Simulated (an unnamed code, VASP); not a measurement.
# The cost of calculations on CsLiCr2Te2S3

The system is a crystal of composition CsLiCr2Te2S3. A run at the HSE06 level (9 atoms, 2×2×2 k mesh) needed 25 min in VASP, with 4 MPI ranks on an Intel Xeon Platinum 8375C (Ice Lake).

Cell: 9 atoms, space group R32, edges of 7.875 Å, angles of 49.9°, 29.18 Å³ per atom. Single points with forces, stress and populations, computed with VASP 6.6.1. Settings: spin-polarised.

| Method | Basis | k mesh | Gap (eV) | Pressure (GPa) | Largest force (eV/Å) | Net moment (μB) | Wall time | Hardware | Notes |
| --- | --- | --- | --- | --- | --- | --- | --- | --- | --- |
| PBE | PAW (Cr_pv, Cs_sv, Li_sv, S, Te), 520 eV | 2×2×2 | none | – | 0.133 | 4.01 | 2.5 min | 1 MPI rank, Intel Xeon 6975P-C (Granite Rapids) | also fields on a grid |
| r²SCAN | PAW (Cr_pv, Cs_sv, Li_sv, S, Te), 520 eV | 5×5×5 | none | – | 0.232 | 4.00 | 53 min | 1 MPI rank, AMD EPYC (Zen 5) |  |
| HSE06 | PAW (Cr_pv, Cs_sv, Li_sv, S, Te), 650 eV | 2×2×2 | none | 0.6 | 0.291 | 4.00 | 25 min | 4 MPI ranks, Intel Xeon Platinum 8375C (Ice Lake) | PRECFOCK = Fast |
| PBE0 | PAW (Cr_pv, Cs_sv, Li_sv, S, Te), 650 eV | 2×2×2 | none | 0.3 | 0.292 | 4.00 | 60 min | 1 MPI rank, AMD EPYC (Zen 5) | PRECFOCK = Fast |
| r²SCAN0 | PAW (Cr_pv, Cs_sv, Li_sv, S, Te), 720 eV | 2×2×2 | none | 0.5 | 0.355 | 4.00 | 73 min | 1 MPI rank, Intel Xeon (Emerald Rapids) | PRECFOCK = Fast |

No ratio to PBE is drawn for the higher levels, since the runs differ in hardware and settings. The times of r²SCAN, HSE06, PBE0 and r²SCAN0 include a first step with PBE, which took 12 min, 3.7 min, 5.6 min and 4.8 min.

The starting cell is the same as above. Relaxations of cell and atoms, computed with the unnamed code. Settings: a 4×4×4 k mesh; spin-polarised.

| Method | Basis | Relaxed volume (Å³/atom) | Gap (eV) | Net moment (μB) | Hardware |
| --- | --- | --- | --- | --- | --- |
| PBE-D3(BJ)-ATM | PAW, 420 eV | 26.39 | none | 4.00 | 8 threads, Arm Neoverse N1 |
| r²SCAN | PAW, 500 eV | 28.35 | none | 4.00 | 8 threads, Intel Xeon 6975P-C (Granite Rapids) |

Each step of the HSE06 run was launched with `mpirun -np 4 vasp_std > vasp.out`.

Each time is the wall time of a single run on a host shared with other jobs, which makes it rough. The 2×2×2 mesh is coarse, and a denser one would cost more. Some runs may not have reached the lowest state. The results hold for the settings shown, and need not be converged.
